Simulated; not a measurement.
# What PBEsol and HSE06 cost for Cd48NSe47

The system is a supercell of composition Cd48NSe47 with a charge of −1 per cell. A run at the HSE06 level (96 atoms, 1×1×1 shifted k mesh) finished in 4.8 min, on one NVIDIA GB300 GPU and 8 threads of an Arm Neoverse V2. Every run below took under five minutes.

Cell: 96 atoms, edges of 12.907, 14.903 and 14.042 Å, angles of 90°, 28.13 Å³ per atom. Single point with forces, populations and analysis of states, run with an electronic-structure code. Settings: plane waves to 420 eV with PAW; a 1×1×1 shifted k mesh; no spin polarisation; symmetry off. HSE06 took 4.8 min on one NVIDIA GB300 GPU and 8 threads of an Arm Neoverse V2. Result: gap 2.47 eV, largest force 0.045 eV/Å.

Starting cell: 96 atoms, edges of 12.907, 14.903 and 14.042 Å, angles of 90°, 28.13 Å³ per atom. Its atoms' positions may differ from those above. Relaxation of the atoms, run with an electronic-structure code. Further output: populations. Settings: plane waves to 420 eV with PAW; a 1×1×1 shifted k mesh; no spin polarisation; symmetry off. PBEsol took 27 s on one NVIDIA GB300 GPU and 8 threads of an Arm Neoverse V2. Result: gap 1.53 eV.

The HSE06 run was launched with `dft run in.yaml --threads 8 --pin off --max-ram 118750MiB --runs-dir r --events-out ev --progress --plain --backend cuda --devices 0,`.

Times are wall-clock times, each measured once on a host shared with other jobs, which makes it rough. Other jobs may have used the GPU too. The program was a development build of December 2026, and later builds may differ in speed. Gaps lie between the cell's highest filled and lowest empty level on the k mesh. Results belong to these settings; their convergence is not shown here.
